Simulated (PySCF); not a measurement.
# C6H6F2O: results and run times by method

C6H6F2O (SMILES C#CC(F)(F)CC(C)=O) has 15 atoms, and is taken here as neutral and with spin multiplicity 1. An NMR calculation at the PBE0/pcSseg-1 level (183 basis functions) needed 20 s in PySCF, on 1 thread of an Arm Neoverse V2. Every run below took under a minute.

Neighbour distances: C–F 1.37 Å, C–O 1.20 Å, C–C 1.20 to 1.53 Å, C–H 1.05 to 1.09 Å. NMR calculations, run with PySCF 2.14.0 (with in-house routines). Settings: pcSseg-1 (183 functions); density fitting. Each run used 1 thread of an Arm Neoverse V2.

| Method | Mean C shielding (ppm) | Mean H shielding (ppm) | HOMO–LUMO gap (eV) | Wall time | Notes |
| --- | --- | --- | --- | --- | --- |
| HCTH407 | 87.9 | 28.72 | 4.31 | 16 s | continuum solvent, water |
| PBE0 | 89.6 | 28.99 | 6.90 | 20 s |  |

No ratio is drawn from the two times, since the runs differ in settings.

Times are wall-clock times, each measured once on a shared host, where other jobs can slow it. The results hold for the settings shown, and need not be converged.
